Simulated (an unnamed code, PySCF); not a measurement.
# The cost of calculations on SiH2

SiH2 has 3 atoms, and is taken here with a charge of +1 and with spin multiplicity 4, which need not be its ground state. A run at the CCSDT(Q)/cc-pVTZ level (62 basis functions) finished in 15 s in the unnamed code, on 1 thread of an AMD EPYC 7R13 (Zen 3).

Neighbour distances: Si–H 1.49 Å. Single points, run with the unnamed code. Settings: unrestricted.

| Method | Basis | Energy (hartree) | Correlation energy (hartree) | Wall time | Hardware | Notes |
| --- | --- | --- | --- | --- | --- | --- |
| PBE | cc-pVTZ (62 functions) | −289.97055 | – | 0.54 s | 1 thread, AMD EPYC 7R13 (Zen 3) |  |
| r²SCAN | cc-pVTZ (62 functions) | −290.09805 | – | 1.4 s | 1 thread, AMD EPYC 7R13 (Zen 3) | also forces |
| HF | cc-pVTZ (62 functions) | −289.58100 | – | 0.36 s | 1 thread, AMD EPYC 7R13 (Zen 3) |  |
| B3LYP | cc-pVTZ (62 functions) | −290.14067 | – | 0.70 s | 1 thread, AMD EPYC 7R13 (Zen 3) |  |
| r²SCANh | cc-pVTZ (62 functions) | −290.09613 | – | 1.2 s | 1 thread, AMD EPYC 7R13 (Zen 3) |  |
| ωB97M-V | cc-pVTZ (62 functions) | −290.08315 | – | 2.5 s | 1 thread, AMD EPYC 7R13 (Zen 3) | also forces |
| B2PLYP | cc-pVTZ (62 functions) | −289.99596 | – | 0.76 s | 1 thread, AMD EPYC 7R13 (Zen 3) | 5 frozen orbitals |
| RPA@PBE | cc-pVTZ (62 functions) | −289.74992 | −0.18104 | 0.69 s | 1 thread, AMD EPYC 7R13 (Zen 3) | 5 frozen orbitals |
| CCSD(T) | cc-pVTZ (62 functions) | −289.67054 | −0.08953 | 3.2 s | 1 thread, AMD EPYC 7R13 (Zen 3) | 5 frozen orbitals; also forces |
| CCSD(T) | def2-QZVPP (130 functions) | −289.67940 | −0.09326 | 2.4 s | 4 threads, Arm Neoverse V2 | 5 frozen orbitals |
| CCSDT | cc-pVDZ (28 functions) | −289.64648 | −0.07736 | 0.81 s | 1 thread, Arm Neoverse V2 | 5 frozen orbitals |
| CCSDT(Q) | cc-pVTZ (62 functions) | −289.67148 | −0.09047 | 15 s | 1 thread, AMD EPYC 7R13 (Zen 3) | 5 frozen orbitals |
| CCSDTQ | cc-pVDZ (28 functions) | −289.64656 | −0.07745 | 5.5 s | 1 thread, Arm Neoverse V2 | 5 frozen orbitals |

No ratio to PBE/cc-pVTZ is drawn for the higher levels, because of different hardware or settings or searches for a lower state. CCSDT(Q)/cc-pVTZ lies 0.94 millihartree below CCSD(T)/cc-pVTZ.

Neighbour distances: Si–H 1.49 Å. Single points, run with PySCF 2.14.0 (with in-house routines). Settings: unrestricted. Hardware for each run: 1 thread of an AMD EPYC 9R45 (Zen 5).

| Method | Basis | Energy (hartree) | Correlation energy (hartree) | Notes |
| --- | --- | --- | --- | --- |
| HF | aug-cc-pVTZ (96 functions) | −289.58231 | – | density fitting |
| M06-2X | ma-def2-TZVP (53 functions) | −290.08914 | – | density fitting |
| MP2 | aug-cc-pVTZ (96 functions) | −289.64809 | −0.06576 | 5 frozen orbitals |
| CCSD(T) | aug-cc-pVTZ (96 functions) | −289.67273 | −0.09040 | 5 frozen orbitals |

No ratio to HF/aug-cc-pVTZ is drawn for M06-2X/ma-def2-TZVP, MP2/aug-cc-pVTZ or CCSD(T)/aug-cc-pVTZ, since the runs differ in settings. MP2/aug-cc-pVTZ gives 73 % of the correlation energy of CCSD(T)/aug-cc-pVTZ.

Another geometry was used too. Neighbour distances: Si–H 1.53 Å. The geometry need not be a minimum. Single point, run with the unnamed code. Settings: def2-TZVP (49 functions); restricted open-shell. full CI (5 frozen orbitals) took 12 s on one NVIDIA H100 GPU and 1 thread of an AMD EPYC 7R13 (Zen 3). Result: energy −289.68953 hartree.

The CCSDT(Q)/cc-pVTZ run was launched with `dft run in.yaml --threads 1 --pin off --events-out ev --progress --plain --max-ram 3328MiB --backend cpu`.

Times are wall-clock times, each measured once on a shared host, where other jobs can slow it. Other jobs may have used the GPU too. The times of the unnamed code are those of a development build of December 2026. Unless noted, its times include a search for a lower state from other starts. Results belong to these settings; their convergence is not shown here.
